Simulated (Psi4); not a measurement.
# What B3LYP and MP3 cost for GaH3S

GaH3S (SMILES [SH][GaH2]) has 5 atoms, and is taken here as neutral and with spin multiplicity 3, which need not be its ground state. A run at the MP3/cc-pVTZ level (119 basis functions) finished in 59 s in Psi4, on 1 thread of an Intel Xeon 6975P-C (Granite Rapids). Every run below took under five minutes.

Neighbour distances: Ga–S 2.20 Å, Ga–H 1.56 Å, S–H 1.34 Å. Single points, computed with Psi4 1.11. Settings: cc-pVTZ (119 functions); unrestricted.
- B3LYP (also forces): 3.5 min on 1 thread of an Intel Xeon Platinum 8488C (Sapphire Rapids); energy −2324.81948 hartree, dipole 4.92 D
- PBE0: 71 s on 1 thread of an Intel Xeon Platinum 8488C (Sapphire Rapids); energy −2324.35474 hartree, dipole 4.91 D
- DSD-PBEP86 (14 frozen orbitals; density fitting for correlation): 41 s on 1 thread of an Intel Xeon 6975P-C (Granite Rapids); energy −2323.60077 hartree
- MP3 (14 frozen orbitals): 59 s on 1 thread of an Intel Xeon 6975P-C (Granite Rapids); energy −2322.79743 hartree, correlation energy −0.34705 hartree

No ratio to B3LYP is drawn for DSD-PBEP86 or MP3, since the runs differ in hardware and settings.

The MP3 run was launched with `python run.py`.

Each time is the wall time of a single run on a shared host, where other jobs can slow it. Results belong to these settings; their convergence is not shown here.
